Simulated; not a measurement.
# AlH5O4: results and run times by method

AlH5O4 (SMILES [OH][Al-]([OH])([OH])[OH2+]) has 10 atoms, and is taken here as neutral and with spin multiplicity 1. A run at the CCSD(T)/def2-TZVPP level (236 basis functions) finished in 2.5 min, on 4 threads of an Arm Neoverse V1. Every run below took under five minutes.

Neighbour distances: Al–O 1.71 to 1.97 Å, O–H 0.95 to 0.97 Å. Single points, computed with an electronic-structure code. Each run used 4 threads of an Arm Neoverse V1.

| Method | Basis | Energy (hartree) | Correlation energy (hartree) | HOMO–LUMO gap (eV) | Dipole (D) | Wall time | Notes |
| --- | --- | --- | --- | --- | --- | --- | --- |
| LDA | def2-TZVPP (236 functions) | −543.47685 | – | 5.52 | – | 1.1 s |  |
| revPBE-D4 | def2-TZVPP (236 functions) | −546.54989 | – | 5.47 | – | 1.8 s |  |
| B97M-V | def2-TZVPP (236 functions) | −546.54279 | – | 6.11 | – | 7.5 s |  |
| r²SCAN-D4 | def2-TZVPP (236 functions) | −546.52974 | – | 6.48 | 2.08 | 4.0 s | also forces |
| BHLYP-D4 | def2-TZVPP (236 functions) | −546.56205 | – | 10.39 | – | 2.6 s |  |
| HSE06-D4 | def2-TZVPP (236 functions) | −546.24387 | – | 7.29 | – | 2.7 s |  |
| PBE0-D4 | def2-TZVPP (236 functions) | −546.26388 | – | 8.07 | – | 2.5 s |  |
| PBE-QIDH | def2-TZVPP (236 functions) | −546.14207 | – | – | – | 4.8 s | 9 frozen orbitals |
| MP2 | def2-QZVPP (448 functions) | −545.82766 | −1.15667 | – | – | 18 s | 9 frozen orbitals |
| RPA@PBE | def2-TZVPP (236 functions) | −546.21603 | −1.62454 | – | – | 4.6 s | 9 frozen orbitals |
| CCSD(T) | def2-TZVPP (236 functions) | −545.76421 | −1.11614 | – | – | 2.5 min | 9 frozen orbitals |

At the same numerical settings on the same kind of machine, PBE-QIDH/def2-TZVPP took about 4.6 times as long as LDA/def2-TZVPP, RPA@PBE/def2-TZVPP about 4.4 times and CCSD(T)/def2-TZVPP about 140 times. No ratio to LDA/def2-TZVPP is drawn for r²SCAN-D4/def2-TZVPP or MP2/def2-QZVPP, since the runs differ in settings.

The CCSD(T)/def2-TZVPP run was launched with `dft run in.yaml --threads 4 --pin off --events-out ev --progress --plain --max-ram 10444MiB`.

Each time is the wall time of a single run on a host shared with other jobs, which makes it rough. The times of the program are those of a development build of December 2026. Unless noted, its times include a search for a lower state from other starts. Results belong to these settings; their convergence is not shown here.
